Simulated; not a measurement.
# What HF and r²SCAN cost for C4H7NS

C4H7NS (SMILES C=C(N)C=CS) has 13 atoms, and is taken here as neutral and with spin multiplicity 1. A run at the r²SCAN-D4/def2-SVP level (123 basis functions) needed 4.2 s, on 2 threads of an Arm Neoverse V1.

Neighbour distances include: C–S 1.77 Å, C–N 1.38 Å, C–C 1.34 to 1.45 Å, S–H 1.33 Å. Single points, computed with an electronic-structure code. Each run used 2 threads of an Arm Neoverse V1.
- r²SCAN-D4 (def2-SVP, 123 functions; no search from other starts): 4.2 s; energy −609.10769 hartree, HOMO–LUMO gap 3.48 eV
- HF (STO-3G, 41 functions): 0.51 s; energy −600.51069 hartree

No ratio is drawn from the two times, since the runs differ in settings.

The r²SCAN-D4/def2-SVP run was launched with `dft run input.yaml --threads 2 --pin off --max-ram 5220MiB --events-out events.jsonl --progress --plain --runs-dir runs`.

Each time is the wall time of a single run on a shared host, where other jobs can slow it. The times of the program are those of a development build of December 2026. Unless noted, its times include a search for a lower state from other starts. Results belong to these settings; their convergence is not shown here.
